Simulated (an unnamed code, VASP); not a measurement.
CaGaH5: results and run times by method

The system is a crystal of composition CaGaH5. A run at the r²SCAN level (14 atoms, 5×7×5 k mesh) finished in 9.5 min in VASP, with 1 MPI rank on an Intel Xeon Platinum 8488C (Sapphire Rapids).

Starting cell: 14 atoms, space group P2_1, edges of 6.539, 4.314 and 6.656 Å, angles of 90°, 103° and 90°, 13.07 Å³ per atom. Relaxation of the atoms, computed with the unnamed code. Further output: populations, fields on a grid and field gradients. Settings: plane waves to 420 eV with PAW; a 5×7×5 k mesh; no spin polarisation. PBE result: gap 4.07 eV.

Cell: 14 atoms, space group P2_1, edges of 6.539, 4.314 and 6.656 Å, angles of 90°, 103° and 90°, 13.07 Å³ per atom. Single point with forces, stress and field gradients, run with VASP 6.6.1. Settings: plane waves to 440 eV with PAW (Ca_sv, Ga_d, H); a 5×7×5 k mesh; no spin polarisation. r²SCAN took 9.5 min with 1 MPI rank on an Intel Xeon Platinum 8488C (Sapphire Rapids). Result: gap 4.51 eV, pressure −0.6 GPa, largest force 0.188 eV/Å.

The time of r²SCAN includes a first step with PBE, which took 2.8 min.

Each step of the r²SCAN run was launched with:
    mpirun -np 1 vasp_std > vasp.out

Times are wall-clock times, each measured once on a shared host, where other jobs can slow it. Gaps are read on the k mesh, which can miss the band edges. Results belong to these settings; their convergence is not shown here.
